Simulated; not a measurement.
# Si3H5O at 2 levels of theory: results, times and hardware

Si3H5O (SMILES [SiH2]O[Si][SiH3]) has 9 atoms, and is taken here as neutral and with spin multiplicity 2. A run at the r²SCAN-D4/def2-SVP level (93 basis functions) needed 2.4 s, on 2 threads of an Intel Xeon 6975P-C (Granite Rapids). Every run below took under ten seconds.

Neighbour distances: Si–Si 2.29 Å, Si–O 1.61 to 1.65 Å, Si–H 1.45 to 1.48 Å. Single points, computed with an electronic-structure code. Settings: unrestricted. Hardware for each run: 2 threads of an Intel Xeon 6975P-C (Granite Rapids).

| Method | Basis | Energy (hartree) | Wall time | Notes |
| --- | --- | --- | --- | --- |
| r²SCAN-D4 | def2-SVP (93 functions) | −946.20240 | 2.4 s | no search from other starts |
| HF | STO-3G (37 functions) | −933.49111 | 0.30 s |  |

No ratio is drawn from the two times, since the runs differ in settings.

The r²SCAN-D4/def2-SVP run was launched with `dft run input.yaml --threads 2 --pin off --max-ram 4350MiB --events-out events.jsonl --progress --plain --runs-dir runs`.

Times are wall-clock times, each measured once on a host shared with other jobs, which makes it rough. The times of the program are those of a development build of December 2026. Unless noted, its times include a search for a lower state from other starts. The results hold for the settings shown, and need not be converged.
